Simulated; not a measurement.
Li12 at 7 levels of theory: results, times and hardware

Li12 has 12 atoms, and is taken here with a charge of −1 and with spin multiplicity 2. A run at the CCSD(T)/def2-SVPD level (144 basis functions) needed 67 s, on 4 threads of an Intel Xeon 6975P-C (Granite Rapids), building on an earlier run. Every run below took under five minutes.

Neighbour distances: Li–Li 2.91 to 3.20 Å. Single points, run with an electronic-structure code. Settings: unrestricted; no search from other starts; started from an earlier run. Each one ran with 4 threads of an Intel Xeon 6975P-C (Granite Rapids).

Method   Basis                       Energy (hartree)  Correlation energy (hartree)  Wall time  Notes
PBE      def2-TZVPD (204 functions)  −90.02500         –                             4.9 s      also forces
r²SCAN   def2-TZVPD (204 functions)  −90.23207         –                             15 s
PBE0     def2-TZVPD (204 functions)  −90.06989         –                             7.5 s
r²SCAN0  def2-TZVPD (204 functions)  −90.22259         –                             17 s
ωB97M-V  def2-TZVPD (204 functions)  −90.10408         –                             64 s
MP2      def2-TZVPD (204 functions)  −89.91248         −0.51437                      11 s       no frozen orbitals
CCSD(T)  def2-SVPD (144 functions)   −89.57837         −0.26089                      67 s       no frozen orbitals

No ratio to PBE/def2-TZVPD is drawn for the higher levels, since the runs differ in settings. ⟨S²⟩ of the unrestricted determinant reaches 3.75, against 0.75 for a pure spin state. The T1 diagnostic reaches 0.060, so coupled cluster is less dependable here than usual.

The CCSD(T)/def2-SVPD run was launched with:
    dft run in.yaml --threads 4 --pin off --events-out ev --progress --plain --max-ram 4787MiB

Each time is the wall time of a single run on a host shared with other jobs, which makes it rough. The program was a development build of December 2026, and later builds may differ in speed. Results belong to these settings; their convergence is not shown here.
